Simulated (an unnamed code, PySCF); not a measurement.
# C3H10GeO at 13 levels of theory: results, times and hardware

C3H10GeO (SMILES [CH3][Ge]([CH3])([CH3])[OH]) has 15 atoms, and is taken here as neutral and with spin multiplicity 1. A run at the CCSD(T)/def2-SVP level (138 basis functions) needed 23 s in the unnamed code, on 4 threads of an Arm Neoverse V2.

Neighbour distances: Ge–O 1.80 Å, Ge–C 1.94 to 1.95 Å, O–H 0.96 Å, C–H 1.09 Å. Single points, computed with the unnamed code. Each run used 4 threads of an Arm Neoverse V2.

| Method | Basis | Energy (hartree) | Correlation energy (hartree) | HOMO–LUMO gap (eV) | Dipole (D) | Wall time | Notes |
| --- | --- | --- | --- | --- | --- | --- | --- |
| BLYP-D4 | def2-TZVPP (312 functions) | −2272.68228 | – | 5.97 | – | 3.1 s |  |
| revPBE-D4 | def2-TZVPP (312 functions) | −2272.50395 | – | 6.11 | – | 3.1 s |  |
| B97M-V | def2-TZVPP (312 functions) | −2272.29222 | – | 6.68 | – | 13 s |  |
| r²SCAN-D4 | def2-TZVPP (312 functions) | −2272.58109 | – | 7.13 | 1.67 | 7.0 s | also forces |
| CAM-B3LYP-D4 | def2-TZVPP (312 functions) | −2272.73366 | – | 10.53 | – | 6.0 s |  |
| HSE06-D4 | def2-TZVPP (312 functions) | −2272.20388 | – | 7.62 | – | 5.5 s |  |
| PBE0-D4 | def2-TZVPP (312 functions) | −2272.21537 | – | 8.39 | – | 4.7 s |  |
| PBE-QIDH | def2-TZVPP (312 functions) | −2271.86034 | – | – | – | 9.5 s | 13 frozen orbitals |
| MP2 | def2-TZVPP (312 functions) | −2270.83409 | −1.04440 | – | – | 6.5 s | 13 frozen orbitals |
| RPA@PBE | def2-TZVPP (312 functions) | −2271.41601 | −1.69234 | – | – | 9.0 s | 13 frozen orbitals |
| CCSD(T) | def2-SVP (138 functions) | −2270.22662 | −0.93420 | – | – | 23 s | 13 frozen orbitals |

At the same numerical settings on the same kind of machine, PBE-QIDH/def2-TZVPP took about 3.1 times as long as BLYP-D4/def2-TZVPP, MP2/def2-TZVPP about 2.1 times and RPA@PBE/def2-TZVPP about 2.9 times. No ratio to BLYP-D4/def2-TZVPP is drawn for r²SCAN-D4/def2-TZVPP or CCSD(T)/def2-SVP, since the runs differ in settings.

Neighbour distances: Ge–O 1.80 Å, Ge–C 1.94 to 1.95 Å, O–H 0.96 Å, C–H 1.09 Å. Single points, run with PySCF 2.14.0. Settings: def2-TZVPP (312 functions); density fitting. Hardware for each run: 2 threads of an Intel Xeon 6975P-C (Granite Rapids).

| Method | Energy (hartree) | HOMO–LUMO gap (eV) | Dipole (D) | Notes |
| --- | --- | --- | --- | --- |
| PBE-D4 | −2272.13505 | 6.09 | 1.60 |  |
| r²SCAN-D4 | −2272.58117 | 7.13 | 1.67 |  |
| ωB97M-V | −2272.48119 | 12.06 | 1.71 |  |
| PBE-QIDH | −2271.80710 | – | – | 18 frozen orbitals |

The CCSD(T)/def2-SVP run was launched with `dft run in.yaml --threads 4 --pin off --events-out ev --progress --plain --max-ram 11315MiB`.

Times are wall-clock times, each measured once on a shared host, where other jobs can slow it. The times of the unnamed code are those of a development build of December 2026. Unless noted, its times include a search for a lower state from other starts. The results hold for the settings shown, and need not be converged.
